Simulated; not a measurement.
# What B3LYP and PBE0 cost for AlSiH6O2F

AlSiH6O2F has 11 atoms, and is taken here as neutral and with spin multiplicity 1. A geometry optimisation at the PBE0/def2-SVP level (108 basis functions) needed 21 s, on 4 threads of an Arm Neoverse V2.

Neighbour distances at the start include: Al–F 1.65 Å, Si–O 1.66 Å, Al–O 1.68 to 1.74 Å, Si–H 1.49 to 1.50 Å. No bond of normal length joins AlSiH4O2F and H2, which come within 2.22 Å. Geometry optimisation, run with an electronic-structure code. Settings: def2-SVP (108 functions). PBE0 took 21 s on 4 threads of an Arm Neoverse V2. Result: energy −785.14541 hartree, dipole 2.51 D.

Neighbour distances at the start include: Al–F 1.68 Å, Si–O 1.68 Å, Al–O 1.72 to 1.75 Å, Si–H 1.49 to 1.50 Å. No bond of normal length joins AlSiH4O2F and H2, which come within 2.22 Å. Geometry optimisation, run with an electronic-structure code. Settings: cc-pVDZ (108 functions). B3LYP-D4 took 51 s on 2 threads of an Intel Xeon 6975P-C (Granite Rapids). Result: energy −786.05903 hartree, dipole 1.47 D.

The PBE0/def2-SVP run was launched with `dft run input.yaml --threads 4 --pin off --max-ram 5120MiB --backend cpu --events-out ev --progress --plain --runs-dir out`.

Each time is the wall time of a single run on a shared host, where other jobs can slow it. The program was a development build of December 2026, and later builds may differ in speed. Unless noted, its times include a search for a lower state from other starts. The results hold for the settings shown, and need not be converged.
